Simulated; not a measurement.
# What HF and r²SCAN cost for BSiSbH4

BSiSbH4 (SMILES [BH2-]1[SiH]=[SbH+]1) has 7 atoms, and is taken here as neutral and with spin multiplicity 1. A run at the r²SCAN-D4/def2-SVP level (78 basis functions) needed 2.0 s, on 1 thread of an Arm Neoverse V2. Every run below took under ten seconds.

Neighbour distances include: Si–Sb 2.86 Å, B–Sb 2.19 Å, B–Si 2.01 Å, Sb–H 1.76 Å. Single points, run with an electronic-structure code. Hardware for each run: 1 thread of an Arm Neoverse V2.

| Method | Basis | Energy (hartree) | Wall time | Notes |
| --- | --- | --- | --- | --- |
| r²SCAN-D4 | def2-SVP (78 functions) | −556.83719 | 2.0 s | no search from other starts; core potential |
| HF | STO-3G (45 functions) | −6563.54835 | 0.40 s |  |

No ratio is drawn from the two times, since the runs differ in settings.

The r²SCAN-D4/def2-SVP run was launched with `dft run input.yaml --threads 1 --pin off --max-ram 2610MiB --events-out events.jsonl --progress --plain --runs-dir runs`.

Times are wall-clock times, each measured once on a host shared with other jobs, which makes it rough. The times of the program are those of a development build of December 2026. Unless noted, its times include a search for a lower state from other starts. Results belong to these settings; their convergence is not shown here.
